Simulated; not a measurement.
# What r²SCAN and CCSD(T) cost for C2H8N2OSi

C2H8N2OSi (SMILES O[SiH]1NCCN1) has 14 atoms, and is taken here as neutral and with spin multiplicity 1. A run at the CCSD(T)/def2-SVP level (128 basis functions) took 29 s, on 2 threads of an Intel Xeon at 2.7 GHz. Every run below took under a minute.

Neighbour distances include: Si–O 1.66 Å, Si–N 1.73 Å, C–N 1.45 Å, C–C 1.53 Å. Single points, run with an electronic-structure code. Each one ran with 2 threads of an Intel Xeon at 2.7 GHz.

| Method | Basis | Energy (hartree) | Correlation energy (hartree) | Wall time | Notes |
| --- | --- | --- | --- | --- | --- |
| MP2 | def2-TZVPP (309 functions) | −554.42946 | −1.11630 | 16 s | 10 frozen orbitals |
| CCSD(T) | def2-SVP (128 functions) | −553.85847 | −0.97053 | 29 s | 10 frozen orbitals |

No ratio is drawn from the two times, since the runs differ in settings.

Another geometry was used too. Neighbour distances include: Si–O 1.62 Å, Si–N 1.71 to 1.72 Å, C–N 1.44 Å, C–C 1.54 Å. Single point, run with an electronic-structure code. Settings: def2-SVP (128 functions); no search from other starts. r²SCAN-D4 took 2.9 s on 2 threads of an Intel Xeon at 2.7 GHz. Result: energy −554.86411 hartree.

The CCSD(T)/def2-SVP run was launched with `dft run input.yaml --threads 2 --pin off --max-ram 4350MiB --events-out events.jsonl --progress --plain --runs-dir runs`.

Times are wall-clock times, each measured once on a host shared with other jobs, which makes it rough. The times of the program are those of a development build of December 2026. Unless noted, its times include a search for a lower state from other starts. The results hold for the settings shown, and need not be converged.
